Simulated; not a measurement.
# AuSn2 at 3 levels of theory: results, times and hardware

AuSn2 has 3 atoms, and is taken here with a charge of −1 and with spin multiplicity 1. A run at the PBE0-D4/def2-TZVPD level (155 basis functions) needed 2.4 s, on 4 threads of an Arm Neoverse V2, building on an earlier run. Every run below took under ten seconds.

Neighbour distances: Au–Sn 2.75 Å, Sn–Sn 2.84 Å. Single points, computed with an electronic-structure code. Settings: def2-TZVPD (155 functions); no search from other starts; core potential; started from an earlier run. Hardware for each run: 4 threads of an Arm Neoverse V2.
- PBE-D4: 1.6 s; energy −564.52922 hartree, HOMO–LUMO gap 0.99 eV
- r²SCAN-D4: 3.2 s; energy −564.69494 hartree, HOMO–LUMO gap 1.24 eV
- PBE0-D4: 2.4 s; energy −564.48312 hartree, HOMO–LUMO gap 2.19 eV

No ratio to PBE-D4 is drawn for r²SCAN-D4 or PBE0-D4, because of a start from an earlier run. The highest filled level lies above zero in at least one run, where the extra charge is then held only by the finite basis.

The PBE0-D4 run was launched with `dft run in.yaml --threads 4 --pin off --events-out ev --progress --plain --max-ram 3916MiB`.

Each time is the wall time of a single run on a shared host, where other jobs can slow it. The program was a development build of December 2026, and later builds may differ in speed. Results belong to these settings; their convergence is not shown here.
